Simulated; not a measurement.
# What PBE and CCSD(T) cost for C2H4BN

C2H4BN has 8 atoms, and is taken here as neutral and with spin multiplicity 1. A run at the CCSD(T)/def2-TZVPP level (180 basis functions) finished in 40 s, on 2 threads of an Arm Neoverse V1. Every run below took under a minute.

Neighbour distances include: C–N 1.35 Å, B–N 1.44 Å, C–C 1.54 Å, B–C 1.56 to 1.94 Å. Single points, computed with an electronic-structure code. Settings: def2-TZVPP (180 functions). Each run used 2 threads of an Arm Neoverse V1.

| Method | Energy (hartree) | Correlation energy (hartree) | HOMO–LUMO gap (eV) | Wall time | Notes |
| --- | --- | --- | --- | --- | --- |
| PBE-D4 | −157.98422 | – | – | 1.8 s |  |
| r²SCAN-D4 | −158.09448 | – | – | 3.9 s |  |
| B3LYP-D4 | −158.20619 | – | – | 2.5 s |  |
| PBE0-D4 | −157.99954 | – | 5.26 | 2.4 s |  |
| ωB97M-V | −158.12783 | – | – | 7.0 s |  |
| CCSD(T) | −157.84134 | −0.66515 | – | 40 s | 4 frozen orbitals |

With matching settings and hardware, r²SCAN-D4 took about 2.2 times as long as PBE-D4, ωB97M-V about 4.0 times and CCSD(T) about 23 times.

The CCSD(T) run was launched with `dft run in.yaml --threads 2 --pin off --events-out ev --progress --plain --max-ram 4352MiB`.

Each time is the wall time of a single run on a host shared with other jobs, which makes it rough. The program was a development build of December 2026, and later builds may differ in speed. Unless noted, its times include a search for a lower state from other starts. Results belong to these settings; their convergence is not shown here.
